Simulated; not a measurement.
# How long does HSE06 take for Li65O31?

The system is a supercell of composition Li65O31 with a charge of +3 per cell. A run at the HSE06 level (96 atoms, 1×1×1 shifted k mesh) needed 3.9 min, on 7 threads of an Arm Neoverse V2. Every run below took under five minutes.

Cell: 96 atoms, edges of 9.160 Å, angles of 90°, 8.01 Å³ per atom. Single point with forces, populations and analysis of states, run with an electronic-structure code. Settings: plane waves to 420 eV with PAW; a 1×1×1 shifted k mesh; no spin polarisation; symmetry off. HSE06 took 3.9 min on 7 threads of an Arm Neoverse V2. Result: gap 3.94 eV, largest force 0.176 eV/Å.

Starting cell: 96 atoms, edges of 9.160 Å, angles of 90°, 8.01 Å³ per atom. Its atoms' positions may differ from those above. Relaxation of the atoms, run with an electronic-structure code. Further output: populations. Settings: plane waves to 420 eV with PAW; a 1×1×1 shifted k mesh; no spin polarisation; symmetry off. PBEsol took 1.9 min on 7 threads of an Arm Neoverse V2. Result: gap 2.55 eV.

The HSE06 run was launched with `dft run in.yaml --threads 7 --pin off --max-ram 13300MiB --runs-dir r --events-out ev --progress --plain`.

Each time is the wall time of a single run on a host shared with other jobs, which makes it rough. The program was a development build of December 2026, and later builds may differ in speed. Gaps lie between the cell's highest filled and lowest empty level on the k mesh. The results hold for the settings shown, and need not be converged.
